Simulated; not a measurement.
# How long does CCSD(T) take for CH2F2OSi?

CH2F2OSi (SMILES FCF.O=[Si]) has 7 atoms, and is taken here as neutral and with spin multiplicity 1. A run at the CCSD(T)/pcseg-1 level (84 basis functions) needed 13 s, on 1 thread of an Intel Xeon at 2.5 GHz (Skylake/Cascade Lake).

Neighbour distances: Si–O 1.51 Å, C–F 1.35 Å, C–H 1.09 Å. No bond of normal length joins SiO and CH2F2, which come within 2.83 Å. Single points, run with an electronic-structure code. Settings: pcseg-1 (84 functions). Hardware for each run: 1 thread of an Intel Xeon at 2.5 GHz (Skylake/Cascade Lake).

| Method | Energy (hartree) | Correlation energy (hartree) | Wall time | Notes |
| --- | --- | --- | --- | --- |
| BLYP-D3(BJ)-ATM | −603.61359 | – | 2.7 s |  |
| PBE | −603.17127 | – | 2.8 s |  |
| B97M-V | −603.42316 | – | 13 s |  |
| HF | −601.57879 | – | 2.1 s |  |
| B3LYP | −603.65264 | – | 3.9 s |  |
| PBE0 | −603.18008 | – | 3.9 s |  |
| ωB97M-V | −603.51723 | – | 15 s |  |
| B2PLYP | −603.24643 | – | 6.9 s | 9 frozen orbitals |
| MP2 | −602.35692 | −0.77813 | 2.9 s | 9 frozen orbitals |
| RPA@PBE | −602.69355 | −1.16040 | 6.9 s | 9 frozen orbitals |
| CCSD(T) | −602.39370 | −0.81491 | 13 s | 9 frozen orbitals |

At the same numerical settings on the same kind of machine, ωB97M-V took about 5.5 times as long as PBE, B2PLYP about 2.5 times and MP2 about as long. No ratio to PBE is drawn for RPA@PBE or CCSD(T), because of different settings or searches for a lower state. MP2 gives 95 % of the correlation energy of CCSD(T).

The CCSD(T) run was launched with `dft run molecule.yaml --threads 1 --pin off --max-ram 2610MiB --events-out events.jsonl --progress --plain --runs-dir runs`.

Times are wall-clock times, each measured once on a host shared with other jobs, which makes it rough. The program was a development build of December 2026, and later builds may differ in speed. Unless noted, its times include a search for a lower state from other starts. Results belong to these settings; their convergence is not shown here.
